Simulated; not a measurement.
Ga12HO17 at 2 levels of theory: results, times and hardware

The system is a supercell of composition Ga12HO17 with a charge of −1 per cell. A run at the PBE0 level (30 atoms, 1×1×1 shifted k mesh) took 17 s, on one NVIDIA H100 GPU and 2 threads of an AMD EPYC 7R13 (Zen 3), building on an earlier run.

Cell: 30 atoms, edges of 9.250, 5.877 and 6.416 Å, angles of 103.3°, 103.9° and 90°, 10.96 Å³ per atom. Single points with forces, run with an electronic-structure code. Settings: plane waves to 420 eV with PAW (an earlier set); a 1×1×1 shifted k mesh; no spin polarisation; started from an earlier run. Each one ran with one NVIDIA H100 GPU and 2 threads of an AMD EPYC 7R13 (Zen 3).

Method  Gap (eV)  Largest force (eV/Å)  Wall time  Notes
PBE     1.48      0.019                 3.9 s      also populations and analysis of states
PBE0    3.15      0.319                 17 s

No ratio is drawn from the two times, since the runs differ in settings. From PBE to PBE0 the gap goes from 1.48 to 3.15 eV. At one k point in this cell, the results of PBE0 may be off.

Times are wall-clock times, each measured once on a host shared with other jobs, which makes it rough. Other jobs may have used the GPU too. The times of the program are those of a development build of December 2026. Gaps lie between the cell's highest filled and lowest empty level on the k mesh. The 1×1×1 mesh is coarse, and a denser one would cost more. Results belong to these settings; their convergence is not shown here.
